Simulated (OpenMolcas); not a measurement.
Timings for NO2F: HF and CCSD(T)

NO2F has 4 atoms, and is taken here with a charge of −1 and with spin multiplicity 2. A run at the CCSD(T)/ANO-XS-VDZP level (56 basis functions) needed 15 s in OpenMolcas, on 1 thread of an Arm Neoverse V1.

Neighbour distances: N–F 1.44 Å, N–O 1.17 Å. Single point, computed with OpenMolcas 26.06. Settings: ANO-XS-VDZP (56 functions); restricted open-shell; DKH2. CCSD(T) (4 frozen orbitals) took 15 s on 1 thread of an Arm Neoverse V1. Result: energy −304.32920 hartree.

Another geometry was used too. Neighbour distances: N–F 1.54 Å, N–O 1.15 Å. Single point with forces, run with OpenMolcas 26.06. Settings: def2-TZVP (124 functions); unrestricted. HF took 27 s on 1 thread of an Arm Neoverse V2. Result: energy −303.53410 hartree.

The CCSD(T)/ANO-XS-VDZP run was launched with:
    pymolcas job.input > job.log

Each time is the wall time of a single run on a host shared with other jobs, which makes it rough. Results belong to these settings; their convergence is not shown here.
